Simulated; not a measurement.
What PBE and CCSD(T) cost for BSiH3OCl

BSiH3OCl has 7 atoms, and is taken here with a charge of −1 and with spin multiplicity 1. A run at the CCSD(T)/def2-TZVPPD level (227 basis functions) finished in 71 s, on 2 threads of an Intel Xeon Platinum 8223CL. Every run below took under five minutes.

Neighbour distances include: Si–Cl 2.16 Å, Si–O 1.67 Å, B–Si 2.01 Å, B–O 1.47 Å. Single points, run with an electronic-structure code. Settings: def2-TZVPPD (227 functions). Hardware for each run: 2 threads of an Intel Xeon Platinum 8223CL.

Method     Energy (hartree)  Correlation energy (hartree)  HOMO–LUMO gap (eV)  Wall time  Notes
PBE-D4     −851.31476        –                             –                   2.4 s
r²SCAN-D4  −851.65932        –                             –                   4.3 s
B3LYP-D4   −851.82059        –                             –                   3.7 s
PBE0-D4    −851.38060        –                             4.69                3.7 s
ωB97M-V    −851.68698        –                             –                   10 s
CCSD(T)    −850.63488        −0.74711                      –                   71 s       12 frozen orbitals

With matching settings and hardware, r²SCAN-D4 took about 1.8 times as long as PBE-D4, ωB97M-V about 4.2 times and CCSD(T) about 29 times.

The CCSD(T) run was launched with:
    dft run in.yaml --threads 2 --pin off --events-out ev --progress --plain --max-ram 4352MiB

Each time is the wall time of a single run on a shared host, where other jobs can slow it. The times of the program are those of a development build of December 2026. Unless noted, its times include a search for a lower state from other starts. The results hold for the settings shown, and need not be converged.
